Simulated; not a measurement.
How long does HSE06 take for Hf31H2O64?

The system is a supercell of composition Hf31H2O64 with a charge of −2 per cell. A run at the HSE06 level (97 atoms, 1×1×1 k mesh) needed 19 s, on one NVIDIA H100 GPU and 4 threads of an AMD EPYC 7R13 (Zen 3), building on an earlier run.

Cell: 97 atoms, edges of 10.323, 10.425 and 10.705 Å, angles of 90°, 99.7° and 90°, 11.71 Å³ per atom. Single points with forces, run with an electronic-structure code. Settings: a 1×1×1 k mesh; no spin polarisation. Hardware for each run: one NVIDIA H100 GPU and 4 threads of an AMD EPYC 7R13 (Zen 3).

Method  Basis                         Gap (eV)  Largest force (eV/Å)  Wall time  Notes
PBE     PAW (an earlier set), 420 eV  4.06      0.029                 3.0 s      started from an earlier run
r²SCAN  PAW (an earlier set), 500 eV  4.55      0.439                 4.2 s
HSE06   PAW (an earlier set), 420 eV  5.65      0.568                 19 s       started from an earlier run; also populations and analysis of states

No ratio to PBE is drawn for r²SCAN or HSE06, since the runs differ in settings. From PBE to HSE06 the gap goes from 4.06 to 5.65 eV.

Times are wall-clock times, each measured once on a host shared with other jobs, which makes it rough. Other jobs may have used the GPU too. The times of the program are those of a development build of December 2026. Gaps lie between the cell's highest filled and lowest empty level on the k mesh. The results hold for the settings shown, and need not be converged.
